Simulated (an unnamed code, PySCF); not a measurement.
# What r²SCAN cost for C3H10BN2P

C3H10BN2P (SMILES CN(C)BC#N.P) has 17 atoms, and is taken here as neutral and with spin multiplicity 1. An NMR calculation at the PBE0/pcSseg-1 level (176 basis functions) finished in PySCF, on 1 thread of an Arm Neoverse N1.

Neighbour distances include: C–N 1.15 to 1.45 Å, B–N 1.38 Å, B–C 1.53 Å, P–H 1.39 Å. No bond of normal length joins C3H7BN2 and PH3, which come within 3.02 Å. Single points, computed with the unnamed code. Hardware for each run: 4 threads of an Arm Neoverse V1.
- r²SCAN-D4 (def2-SVP, 152 functions; no search from other starts): 2.1 s; energy −595.57201 hartree
- HF (STO-3G, 49 functions): 0.20 s; energy −586.82727 hartree

No cost ratio is given, since the runs differ in settings.

Another geometry was used too. Neighbour distances include: C–N 1.15 to 1.45 Å, B–N 1.38 Å, B–C 1.53 Å, P–H 1.39 Å. No bond of normal length joins C3H7BN2 and PH3, which come within 3.07 Å. NMR calculation with field gradients and fields on a grid, run with PySCF 2.14.0 (with in-house routines). Settings: pcSseg-1 (176 functions); density fitting; PBE0. Result: mean C shielding 113.0 ppm, mean H shielding 28.90 ppm, HOMO–LUMO gap 6.64 eV.

The r²SCAN-D4/def2-SVP run was launched with `dft run input.yaml --threads 4 --pin off --max-ram 7830MiB --events-out events.jsonl --progress --plain --runs-dir runs`.

Times are wall-clock times, each measured once on a host shared with other jobs, which makes it rough. The unnamed code was a development build of December 2026, and later builds may differ in speed. Unless noted, its times include a search for a lower state from other starts. The results hold for the settings shown, and need not be converged.
